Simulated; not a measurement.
# How long does HSE06 take for KGa47N48?

The system is a supercell of composition KGa47N48 with a charge of +1 per cell. A run at the HSE06 level (96 atoms, 1×1×1 shifted k mesh) took 79 s, on one NVIDIA GB200 GPU and 8 threads of an Arm Neoverse V2. Every run below took under five minutes.

Cell: 96 atoms, edges of 9.548, 11.025 and 10.371 Å, angles of 90°, 11.37 Å³ per atom. Single point with forces, populations and analysis of states, computed with an electronic-structure code. Settings: plane waves to 420 eV with PAW; a 1×1×1 shifted k mesh; spin-polarised; symmetry off. HSE06 took 79 s on one NVIDIA GB200 GPU and 8 threads of an Arm Neoverse V2. Result: gap 0.72 eV, largest force 0.711 eV/Å, net moment 3.00 μB.

At one k point in this cell, the results of HSE06 may be off. The forces show that the atoms are well away from equilibrium.

Starting cell: 96 atoms, edges of 9.548, 11.025 and 10.371 Å, angles of 90°, 11.37 Å³ per atom. Its atoms' positions may differ from those above. Relaxation of the atoms, computed with an electronic-structure code. Further output: populations. Settings: plane waves to 420 eV with PAW; a 1×1×1 shifted k mesh; spin-polarised; symmetry off. PBEsol took 7.9 s on one NVIDIA GB200 GPU and 8 threads of an Arm Neoverse V2. Result: gap 0.26 eV, net moment 3.00 μB.

The HSE06 run was launched with `dft run in.yaml --threads 8 --pin off --max-ram 118750MiB --runs-dir r --events-out ev --progress --plain --backend cuda --devices 0, --max-vram 170GiB`.

Each time is the wall time of a single run on a shared host, where other jobs can slow it. Other jobs may have used the GPU too. The program was a development build of December 2026, and later builds may differ in speed. With spin, its times can include a search for a lower state. Gaps lie between the cell's highest filled and lowest empty level on the k mesh. The results hold for the settings shown, and need not be converged.
